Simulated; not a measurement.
Timings for Na6MgCl8: PBE and r²SCAN

The system is a crystal of composition Na6MgCl8. A run at the r²SCAN level (15 atoms, 5×5×5 k mesh) took 49 s, on 1 thread of an Arm Neoverse V2. Every run below took under a minute.

Cell: 15 atoms, space group Fm-3m, edges of 7.872 Å, angles of 60°, 23.00 Å³ per atom. Single points with forces and stress, computed with an electronic-structure code. Settings: no spin polarisation.

Method  Basis        k mesh  Gap (eV)  Pressure (GPa)  Largest force (eV/Å)  Wall time  Hardware                   Notes
PBE     PAW, 420 eV  4×4×4   5.31      1.3             0.039                 13 s       1 thread, Arm Neoverse V1
r²SCAN  PAW, 500 eV  5×5×5   6.10      0.1             0.004                 49 s       1 thread, Arm Neoverse V2  also populations, fields on a grid and field gradients

No cost ratio is given, since the runs differ in hardware and settings.

The r²SCAN run was launched with:
    dft run input.yaml --threads 1 --pin off --max-ram 2560MiB --backend cpu --events-out ev --progress --plain --runs-dir out

Each time is the wall time of a single run on a host shared with other jobs, which makes it rough. The times of the program are those of a development build of December 2026. Gaps are read on the k mesh, which can miss the band edges. The results hold for the settings shown, and need not be converged.
